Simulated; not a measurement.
# BSnNH2Br: results and run times by method

BSnNH2Br (SMILES [Br][Sn]1[BH][NH]1) has 6 atoms, and is taken here as neutral and with spin multiplicity 2. A run at the CCSD(T)/def2-SVP level (96 basis functions) finished in 20 s, on 2 threads of an Intel Xeon 6975P-C (Granite Rapids). Every run below took under a minute.

Neighbour distances include: Sn–Br 2.57 Å, Sn–N 2.29 Å, B–Sn 2.55 Å, B–N 1.31 Å. Single points, run with an electronic-structure code. Settings: unrestricted; core potential. Each one ran with 2 threads of an Intel Xeon 6975P-C (Granite Rapids).

| Method | Basis | Energy (hartree) | Correlation energy (hartree) | Wall time | Notes |
| --- | --- | --- | --- | --- | --- |
| MP2 | def2-TZVPP (188 functions) | −2867.02795 | −0.87327 | 5.4 s | 15 frozen orbitals |
| CCSD(T) | def2-SVP (96 functions) | −2866.34172 | −0.60594 | 20 s | 15 frozen orbitals |

No cost ratio is given, since the runs differ in settings.

Another geometry was used too. Neighbour distances include: Sn–Br 2.54 Å, Sn–N 2.32 Å, B–Sn 2.54 Å, B–N 1.31 Å. Single point, computed with an electronic-structure code. Settings: def2-SVP (96 functions); unrestricted; no search from other starts; core potential. r²SCAN-D4 took 1.6 s on 2 threads of an Intel Xeon 6975P-C (Granite Rapids). Result: energy −2868.96069 hartree.

The CCSD(T)/def2-SVP run was launched with `dft run input.yaml --threads 2 --pin off --max-ram 4350MiB --events-out events.jsonl --progress --plain --runs-dir runs`.

Each time is the wall time of a single run on a host shared with other jobs, which makes it rough. The program was a development build of December 2026, and later builds may differ in speed. Unless noted, its times include a search for a lower state from other starts. Results belong to these settings; their convergence is not shown here.
